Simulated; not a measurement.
# What r²SCAN and CCSD(T) cost for C4H7F3NSi

C4H7F3NSi (SMILES CC#[N+]CC[Si](F)(F)F) has 16 atoms, and is taken here with a charge of +1 and with spin multiplicity 1. A run at the CCSD(T)/def2-SVP level (165 basis functions) needed 89 s, on 4 threads of an Arm Neoverse V1.

Neighbour distances include: Si–F 1.59 to 1.62 Å, Si–C 1.86 Å, C–N 1.15 to 1.43 Å, C–C 1.43 to 1.53 Å. Single points, run with an electronic-structure code. Hardware for each run: 4 threads of an Arm Neoverse V1.

| Method | Basis | Energy (hartree) | Correlation energy (hartree) | Wall time | Notes |
| --- | --- | --- | --- | --- | --- |
| MP2 | def2-TZVPP (388 functions) | −799.14681 | −1.69845 | 15 s | 13 frozen orbitals |
| CCSD(T) | def2-SVP (165 functions) | −798.13349 | −1.42553 | 89 s | 13 frozen orbitals |

No ratio is drawn from the two times, since the runs differ in settings.

Another geometry was used too. Neighbour distances include: Si–F 1.57 to 1.59 Å, Si–C 1.89 Å, C–N 1.15 to 1.39 Å, C–C 1.40 to 1.54 Å. Single point, computed with an electronic-structure code. Settings: def2-SVP (165 functions); no search from other starts. r²SCAN-D4 took 2.7 s on 4 threads of an Arm Neoverse V1. Result: energy −799.57190 hartree.

The CCSD(T)/def2-SVP run was launched with `dft run input.yaml --threads 4 --pin off --max-ram 7830MiB --events-out events.jsonl --progress --plain --runs-dir runs`.

Times are wall-clock times, each measured once on a host shared with other jobs, which makes it rough. The program was a development build of December 2026, and later builds may differ in speed. Unless noted, its times include a search for a lower state from other starts. The results hold for the settings shown, and need not be converged.
